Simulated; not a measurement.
The cost of calculations on C13H7N

C13H7N (SMILES N#Cc1ccc2c(c1)-c1ccccc1-2) has 21 atoms, and is taken here as neutral and with spin multiplicity 1. A geometry optimisation at the PBE0-D4/def2-TZVP level (476 basis functions) took 2.4 min, on 8 threads of an Intel Xeon Platinum 8259CL (Cascade Lake). Every run below took under five minutes.

Neighbour distances at the start: C–N 1.18 Å, C–C 1.38 to 1.51 Å, C–H 1.10 Å. Geometry optimisation, computed with an electronic-structure code. Settings: def2-TZVP (476 functions). PBE0-D4 took 2.4 min on 8 threads of an Intel Xeon Platinum 8259CL (Cascade Lake). Result: energy −553.83459 hartree, dipole 5.55 D.

Neighbour distances at the start: C–N 1.15 Å, C–C 1.36 to 1.49 Å, C–H 1.08 Å. Geometry optimisation, run with an electronic-structure code. Settings: def2-SVP (231 functions). PBE-D4 took 22 s on 8 threads of an Intel Xeon Platinum 8259CL (Cascade Lake). Result: energy −553.22174 hartree, dipole 5.18 D.

The PBE0-D4/def2-TZVP run was launched with:
    dft run input.yaml --threads 8 --pin off --max-ram 22528MiB --backend cpu --events-out ev --progress --plain --runs-dir out

Times are wall-clock times, each measured once on a host shared with other jobs, which makes it rough. The program was a development build of December 2026, and later builds may differ in speed. Unless noted, its times include a search for a lower state from other starts. Results belong to these settings; their convergence is not shown here.
